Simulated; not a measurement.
# How long does r²SCAN take for C2HGeNa?

C2HGeNa (SMILES C#[C][Ge][Na]) has 5 atoms, and is taken here as neutral and with spin multiplicity 1. A run at the r²SCAN-D4/def2-SVP level (80 basis functions) finished in 5.7 s, on 1 thread of an Intel Xeon at 2.5 GHz (Skylake/Cascade Lake). Every run below took under ten seconds.

Neighbour distances: Na–Ge 2.79 Å, Ge–C 1.91 Å, C–C 1.22 Å, C–H 1.06 Å. Single points, computed with an electronic-structure code. Each one ran with 1 thread of an Intel Xeon at 2.5 GHz (Skylake/Cascade Lake).

| Method | Basis | Energy (hartree) | Wall time | Notes |
| --- | --- | --- | --- | --- |
| r²SCAN-D4 | def2-SVP (80 functions) | −2315.54236 | 5.7 s | no search from other starts |
| HF | STO-3G (38 functions) | −2286.81411 | 1.3 s |  |

No cost ratio is given, since the runs differ in settings.

The r²SCAN-D4/def2-SVP run was launched with `dft run input.yaml --threads 1 --pin off --max-ram 2610MiB --events-out events.jsonl --progress --plain --runs-dir runs`.

Times are wall-clock times, each measured once on a host shared with other jobs, which makes it rough. The times of the program are those of a development build of December 2026. Unless noted, its times include a search for a lower state from other starts. Results belong to these settings; their convergence is not shown here.
